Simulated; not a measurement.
# Timings for C6H10O3: BLYP, CCSD(T) and more

C6H10O3 (SMILES CCC(=O)OC(=O)CC) has 19 atoms, and is taken here as neutral and with spin multiplicity 1. A run at the CCSD(T)/def2-TZVPP level (419 basis functions) finished in 25 s, on one NVIDIA H100 GPU and 2 threads of an AMD EPYC 7R13 (Zen 3). Every run below took under a minute.

Neighbour distances: C–O 1.19 to 1.39 Å, C–C 1.50 to 1.53 Å, C–H 1.09 to 1.10 Å. Single points, computed with an electronic-structure code. Each run used one NVIDIA H100 GPU and 2 threads of an AMD EPYC 7R13 (Zen 3).

| Method | Basis | Energy (hartree) | Correlation energy (hartree) | HOMO–LUMO gap (eV) | Dipole (D) | Wall time | Notes |
| --- | --- | --- | --- | --- | --- | --- | --- |
| BLYP-D4 | def2-TZVPP (419 functions) | −460.42565 | – | 4.49 | – | 3.8 s |  |
| revPBE-D4 | def2-TZVPP (419 functions) | −460.44993 | – | 4.49 | – | 4.9 s |  |
| B97M-V | def2-TZVPP (419 functions) | −460.48342 | – | 5.31 | – | 3.1 s |  |
| r²SCAN-D4 | def2-TZVPP (419 functions) | −460.29657 | – | 5.03 | 4.01 | 5.0 s | also forces |
| HSE06-D4 | def2-TZVPP (419 functions) | −460.00488 | – | 6.41 | – | 4.8 s |  |
| LC-ωPBE | def2-TZVPP (419 functions) | −460.25596 | – | 12.40 | – | 3.0 s |  |
| PBE0-D4 | def2-TZVPP (419 functions) | −460.02968 | – | 7.21 | – | 2.4 s |  |
| PBE-QIDH | def2-TZVPP (419 functions) | −459.94955 | – | – | – | 3.7 s | 9 frozen orbitals |
| MP2 | def2-QZVPP (813 functions) | −459.66175 | −1.80610 | – | – | 6.5 s | 9 frozen orbitals |
| RPA@PBE | def2-TZVPP (419 functions) | −460.41212 | −2.68062 | – | – | 4.3 s | 9 frozen orbitals |
| CCSD(T) | def2-TZVPP (419 functions) | −459.64222 | −1.80718 | – | – | 25 s | 9 frozen orbitals |

No ratio to BLYP-D4/def2-TZVPP is drawn for the higher levels, because of different settings or a GPU on a shared host.

The CCSD(T)/def2-TZVPP run was launched with `dft run in.yaml --threads 2 --pin off --events-out ev --progress --plain --max-ram 22528MiB --backend cuda --devices 0, --max-vram 18GiB`.

Times are wall-clock times, each measured once on a shared host, where other jobs can slow it. Other jobs may have used the GPU too. The program was a development build of December 2026, and later builds may differ in speed. Unless noted, its times include a search for a lower state from other starts. The results hold for the settings shown, and need not be converged.
